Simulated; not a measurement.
# What PBE and HSE06 cost for Zr8BO16

The system is a supercell of composition Zr8BO16 with a charge of +3 per cell. A run at the HSE06 level (25 atoms, 1×1×1 shifted k mesh) needed 4.9 s, on 8 threads of an AMD EPYC 9R45 (Zen 5), building on an earlier run. Every run below took under ten seconds.

Cell: 25 atoms, edges of 7.358 Å, angles of 121°, 121° and 88.2°, 11.08 Å³ per atom. Single points with forces, run with an electronic-structure code. Settings: a 1×1×1 shifted k mesh; no spin polarisation. Each run used 8 threads of an AMD EPYC 9R45 (Zen 5).

| Method | Basis | Gap (eV) | Largest force (eV/Å) | Wall time | Notes |
| --- | --- | --- | --- | --- | --- |
| PBE | PAW (an earlier set), 550 eV | 4.11 | 0.020 | 0.99 s |  |
| r²SCAN | PAW (an earlier set), 500 eV | 4.59 | 0.213 | 1.5 s |  |
| HSE06 | PAW (an earlier set), 420 eV | 5.79 | 0.342 | 4.9 s | started from an earlier run; also populations and analysis of states |

No ratio to PBE is drawn for r²SCAN or HSE06, since the runs differ in settings.

The HSE06 run was launched with `dft run input.yaml --threads 8 --pin off --max-ram 18841MiB --backend cpu --events-out ev --progress --plain --runs-dir out`.

Each time is the wall time of a single run on a shared host, where other jobs can slow it. The times of the program are those of a development build of December 2026. Gaps lie between the cell's highest filled and lowest empty level on the k mesh. The 1×1×1 mesh is coarse, and a denser one would cost more. The results hold for the settings shown, and need not be converged.
